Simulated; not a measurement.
# What PBE and r²SCAN cost for K2LiAsF6

The system is a crystal of composition K2LiAsF6. A run at the r²SCAN level (10 atoms, 6×6×6 k mesh) needed 93 s, on 2 threads of an AMD EPYC (Zen 3). Every run below took under five minutes.

Cell: 10 atoms, space group Fm-3m, edges of 5.902 Å, angles of 60°, 14.54 Å³ per atom. Single points with forces, stress and fields on a grid, computed with an electronic-structure code. Settings: a 6×6×6 k mesh; no spin polarisation.

| Method | Basis | Gap (eV) | Pressure (GPa) | Largest force (eV/Å) | Wall time | Hardware | Notes |
| --- | --- | --- | --- | --- | --- | --- | --- |
| LDA | PAW, 420 eV | 4.48 | −6.3 | 0.254 | 66 s | 2 threads, AMD EPYC (Zen 3) | also bands on a path, DOS, Bader charges and populations |
| PBE | PAW, 420 eV | 4.57 | 0.0 | 0.002 | 5.5 s | 2 threads, Arm Neoverse V1 |  |
| r²SCAN | PAW, 500 eV | 4.95 | −3.1 | 0.121 | 93 s | 2 threads, AMD EPYC (Zen 3) | also bands on a path, DOS, Bader charges and populations |

No ratio to PBE is drawn for r²SCAN, since the runs differ in hardware and settings.

The r²SCAN run was launched with `dft run input.yaml --threads 2 --pin off --max-ram 5120MiB --backend cpu --events-out ev --progress --plain --runs-dir out`.

Times are wall-clock times, each measured once on a shared host, where other jobs can slow it. The times of the program are those of a development build of December 2026. Gaps are read on the k mesh, which can miss the band edges. Results belong to these settings; their convergence is not shown here.
